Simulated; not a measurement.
# What r²SCAN and CCSD(T) cost for C4H5ClO2S

C4H5ClO2S (SMILES CSC(Cl)=CC(=O)O) has 13 atoms, and is taken here as neutral and with spin multiplicity 1. A run at the CCSD(T)/def2-SVP level (145 basis functions) needed 41 s, on 4 threads of an Arm Neoverse V1. Every run below took under a minute.

Neighbour distances include: C–Cl 1.72 Å, C–S 1.75 to 1.80 Å, C–O 1.21 to 1.35 Å, C–C 1.35 to 1.47 Å. Single points, run with an electronic-structure code. Each run used 4 threads of an Arm Neoverse V1.

| Method | Basis | Energy (hartree) | Correlation energy (hartree) | Wall time | Notes |
| --- | --- | --- | --- | --- | --- |
| MP2 | def2-TZVPP (340 functions) | −1162.74922 | −1.47630 | 14 s | 16 frozen orbitals |
| CCSD(T) | def2-SVP (145 functions) | −1161.87495 | −1.25839 | 41 s | 16 frozen orbitals |

No cost ratio is given, since the runs differ in settings.

Another geometry was used too. Neighbour distances include: C–Cl 1.71 Å, C–S 1.75 to 1.81 Å, C–O 1.21 to 1.35 Å, C–C 1.35 to 1.46 Å. Single point, run with an electronic-structure code. Settings: def2-SVP (145 functions); no search from other starts. r²SCAN-D4 took 2.3 s on 4 threads of an Arm Neoverse V1. Result: energy −1163.55643 hartree.

The CCSD(T)/def2-SVP run was launched with `dft run input.yaml --threads 4 --pin off --max-ram 7830MiB --events-out events.jsonl --progress --plain --runs-dir runs`.

Times are wall-clock times, each measured once on a host shared with other jobs, which makes it rough. The times of the program are those of a development build of December 2026. Unless noted, its times include a search for a lower state from other starts. The results hold for the settings shown, and need not be converged.
